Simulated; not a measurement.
# Timings for C3H5FO2S: r²SCAN, CCSD(T) and more

C3H5FO2S (SMILES CSC(F)C(=O)O) has 12 atoms, and is taken here as neutral and with spin multiplicity 1. A run at the CCSD(T)/def2-SVP level (127 basis functions) finished in 11 s, on 2 threads of an Intel Xeon 6975P-C (Granite Rapids). Every run below took under a minute.

Neighbour distances include: C–S 1.82 to 1.83 Å, C–F 1.37 Å, C–O 1.20 to 1.34 Å, C–C 1.52 Å. Single points, run with an electronic-structure code. Hardware for each run: 2 threads of an Intel Xeon 6975P-C (Granite Rapids).

| Method | Basis | Energy (hartree) | Correlation energy (hartree) | HOMO–LUMO gap (eV) | Dipole (D) | Wall time | Notes |
| --- | --- | --- | --- | --- | --- | --- | --- |
| PBE0 | def2-SVPD (196 functions) | −764.92102 | – | 6.37 | 1.70 | 4.5 s | also forces |
| MP2 | def2-TZVPP (298 functions) | −764.76400 | −1.38335 | – | – | 6.6 s | 11 frozen orbitals |
| CCSD(T) | def2-SVP (127 functions) | −763.96290 | −1.16453 | – | – | 11 s | 11 frozen orbitals |

No ratio to PBE0/def2-SVPD is drawn for MP2/def2-TZVPP or CCSD(T)/def2-SVP, since the runs differ in settings.

Another geometry was used too. Neighbour distances include: C–S 1.82 to 1.83 Å, C–F 1.36 Å, C–O 1.20 to 1.33 Å, C–C 1.52 Å. Single point, run with an electronic-structure code. Settings: def2-SVP (127 functions); no search from other starts. r²SCAN-D4 took 1.3 s on 2 threads of an Intel Xeon 6975P-C (Granite Rapids). Result: energy −765.20254 hartree.

The CCSD(T)/def2-SVP run was launched with `dft run input.yaml --threads 2 --pin off --max-ram 4350MiB --events-out events.jsonl --progress --plain --runs-dir runs`.

Each time is the wall time of a single run on a shared host, where other jobs can slow it. The times of the program are those of a development build of December 2026. Unless noted, its times include a search for a lower state from other starts. Results belong to these settings; their convergence is not shown here.
